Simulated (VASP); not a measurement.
# What r²SCAN and HSE06 cost for Ga3BiN2

The system is a crystal of composition Ga3BiN2. A run at the HSE06 level (6 atoms, 6×6×2 k mesh) finished in 34 min in VASP, with 4 MPI ranks on an Intel Xeon Platinum 8559C (Emerald Rapids).

Cell: 6 atoms, space group P3m1, edges of 3.199, 3.199 and 11.825 Å, angles of 90°, 90° and 120°, 17.47 Å³ per atom. Single points with forces and stress, computed with VASP 6.6.1. Settings: a 6×6×2 k mesh; no spin polarisation.
- r²SCAN (plane waves to 660 eV with PAW (Bi_d, Ga_d, N)): 5.3 min with 1 MPI rank on an AMD EPYC (Zen 5); no gap, pressure 1.4 GPa, largest force 0.145 eV/Å
- HSE06 (plane waves to 520 eV with PAW (Bi_d, Ga_d, N); PRECFOCK = Fast): 34 min with 4 MPI ranks on an Intel Xeon Platinum 8559C (Emerald Rapids); no gap, pressure 0.9 GPa, largest force 0.127 eV/Å

No ratio is drawn from the two times, since the runs differ in hardware and settings. The times of r²SCAN and HSE06 include a first step with PBE, which took 76 s and 14 s.

Each step of the HSE06 run was launched with `mpirun -np 4 vasp_std > vasp.out`.

Each time is the wall time of a single run on a shared host, where other jobs can slow it. Results belong to these settings; their convergence is not shown here.
